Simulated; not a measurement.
# Rb2Br: results and run times by method

Rb2Br has 3 atoms, and is taken here as neutral and with spin multiplicity 4, which need not be its ground state. A run at the CCSD(T)/def2-TZVPP level (128 basis functions) needed 21 s, on 4 threads of an Arm Neoverse V2, building on an earlier run. Every run below took under a minute.

No bond of normal length joins Rb, Rb and Br, which come within 4.67 Å. Single points, computed with an electronic-structure code. Settings: unrestricted; no search from other starts; core potential; started from an earlier run. Each run used 4 threads of an Arm Neoverse V2.

| Method | Basis | Energy (hartree) | Correlation energy (hartree) | Wall time | Notes |
| --- | --- | --- | --- | --- | --- |
| BLYP-D4 | def2-TZVP (114 functions) | −2622.25856 | – | 6.5 s |  |
| PBE-D4 | def2-TZVP (114 functions) | −2621.89614 | – | 5.5 s |  |
| r²SCAN-D4 | def2-TZVP (114 functions) | −2622.28884 | – | 12 s |  |
| HF | def2-TZVP (114 functions) | −2619.99971 | – | 1.2 s |  |
| B3LYP-D4 | def2-TZVP (114 functions) | −2622.35177 | – | 7.0 s |  |
| CAM-B3LYP-D4 | def2-TZVP (114 functions) | −2622.36754 | – | 8.0 s |  |
| HSE06-D4 | def2-TZVP (114 functions) | −2621.98748 | – | 6.5 s |  |
| MP2 | def2-TZVP (114 functions) | −2620.38712 | −0.38741 | 1.4 s | 9 frozen orbitals |
| RPA@PBE | def2-TZVP (114 functions) | −2620.61441 | −0.63390 | 6.0 s | 9 frozen orbitals |
| CCSD(T) | def2-TZVPP (128 functions) | −2620.48396 | −0.48424 | 21 s | 9 frozen orbitals |

No ratio to PBE-D4/def2-TZVP is drawn for the higher levels, because of different settings or a start from an earlier run.

The CCSD(T)/def2-TZVPP run was launched with `dft run in.yaml --threads 4 --pin off --events-out ev --progress --plain --max-ram 3916MiB`.

Each time is the wall time of a single run on a shared host, where other jobs can slow it. The program was a development build of December 2026, and later builds may differ in speed. The results hold for the settings shown, and need not be converged.
